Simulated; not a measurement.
# The cost of calculations on Na2Te

The system is a periodic cell of composition Na2Te. A run at the r²SCAN+rVV10 level (6 atoms, 4×4×4 k mesh) finished in 62 s, on 2 threads of an Intel Xeon at 2.5 GHz (Skylake/Cascade Lake).

Starting cell: 6 atoms, edges of 6.680, 6.625 and 6.653 Å, angles of 89°, 90.1° and 89.9°, 49.06 Å³ per atom. Relaxation of cell and atoms, computed with an electronic-structure code. Settings: plane waves to 420 eV with PAW; a 4×4×4 k mesh; no spin polarisation. PBEsol took 9.9 min on 2 threads of an Intel Xeon at 2.5 GHz (Skylake/Cascade Lake). Result: relaxed volume 31.73 Å³/atom, gap 2.01 eV.

Another cell: 6 atoms, space group Pn-3m, edges of 6.691 Å, angles of 90°, 49.93 Å³ per atom. Single point with forces, stress, bands on a path and fields on a grid, computed with an electronic-structure code. Settings: plane waves to 500 eV with PAW; a 4×4×4 k mesh; no spin polarisation. r²SCAN+rVV10 took 62 s on 2 threads of an Intel Xeon at 2.5 GHz (Skylake/Cascade Lake). Result: gap 1.94 eV, pressure 0.0 GPa.

The r²SCAN+rVV10 run was launched with `dft run input.yaml --threads 2 --pin off --max-ram 2211MiB --backend cpu --events-out ev --progress --plain --runs-dir out`.

Times are wall-clock times, each measured once on a host shared with other jobs, which makes it rough. The program was a development build of December 2026, and later builds may differ in speed. Gaps are read on the k mesh, which can miss the band edges. The results hold for the settings shown, and need not be converged.
